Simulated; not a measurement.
# Rb2KBiCl6: results and run times by method

The system is a crystal of composition Rb2KBiCl6. A run at the r²SCAN level (10 atoms, 4×4×4 k mesh) took 1.8 min, on 1 thread of an Arm Neoverse V2, building on an earlier run. Every run below took under five minutes.

Starting cell: 10 atoms, space group Fm-3m, edges of 7.756 Å, angles of 60°, 32.99 Å³ per atom. Relaxation of cell and atoms, run with an electronic-structure code. Settings: plane waves to 420 eV with PAW; a 4×4×4 k mesh; no spin polarisation. PBE-D3(BJ) took 23 s on 2 threads of an Arm Neoverse V2. Result: relaxed volume 35.20 Å³/atom, gap 4.03 eV.

Another cell: 10 atoms, space group Fm-3m, edges of 7.498 Å, angles of 60°, 29.81 Å³ per atom. Single point with forces, stress, bands on a path, DOS, Bader charges, populations and fields on a grid, computed with an electronic-structure code. Settings: plane waves to 500 eV with PAW; a 4×4×4 k mesh; no spin polarisation; started from an earlier run. r²SCAN took 1.8 min on 1 thread of an Arm Neoverse V2. Result: gap 3.98 eV, pressure 7.9 GPa, largest force 2.024 eV/Å.

The forces show that the atoms are well away from equilibrium.

The r²SCAN run was launched with `dft run input.yaml --threads 1 --pin off --max-ram 2560MiB --backend cpu --events-out ev --progress --plain --runs-dir out`.

Times are wall-clock times, each measured once on a shared host, where other jobs can slow it. The times of the program are those of a development build of December 2026. Gaps are read on the k mesh, which can miss the band edges. The results hold for the settings shown, and need not be converged.
